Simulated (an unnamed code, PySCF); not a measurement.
# C6H6F2S: results and run times by method

C6H6F2S (SMILES FC1(F)C2CC(=S)C1C2) has 15 atoms, and is taken here as neutral and with spin multiplicity 1. A run at the CCSD(T)/def2-SVP level (160 basis functions) needed 69 s in the unnamed code, on 4 threads of an Arm Neoverse V2.

Neighbour distances: C–S 1.62 Å, C–F 1.35 Å, C–C 1.51 to 1.57 Å, C–H 1.09 to 1.10 Å. Single points, computed with the unnamed code. Each run used 4 threads of an Arm Neoverse V2.
- MP2 (def2-TZVPP, 374 functions; 13 frozen orbitals): 16 s; energy −828.87204 hartree, correlation energy −1.63831 hartree
- CCSD(T) (def2-SVP, 160 functions; 13 frozen orbitals): 69 s; energy −827.99571 hartree, correlation energy −1.40162 hartree

No cost ratio is given, since the runs differ in settings.

Another geometry was used too. Neighbour distances: C–S 1.61 Å, C–F 1.35 Å, C–C 1.50 to 1.55 Å, C–H 1.08 to 1.09 Å. NMR calculation with field gradients and a triplet excitation, run with PySCF 2.14.0 (with in-house routines). Settings: pcSseg-1 (190 functions); density fitting; PBE0. Result: mean C shielding 84.7 ppm, mean H shielding 28.94 ppm, HOMO–LUMO gap 4.39 eV.

Neighbour distances: C–S 1.61 Å, C–F 1.35 Å, C–C 1.50 to 1.55 Å, C–H 1.08 to 1.09 Å. Single point, run with the unnamed code. Settings: def2-SVP (160 functions); no search from other starts. r²SCAN-D4 took 2.9 s on 4 threads of an Arm Neoverse V2. Result: energy −829.38812 hartree.

The CCSD(T)/def2-SVP run was launched with `dft run input.yaml --threads 4 --pin off --max-ram 7830MiB --events-out events.jsonl --progress --plain --runs-dir runs`.

Times are wall-clock times, each measured once on a host shared with other jobs, which makes it rough. The unnamed code was a development build of December 2026, and later builds may differ in speed. Unless noted, its times include a search for a lower state from other starts. The results hold for the settings shown, and need not be converged.
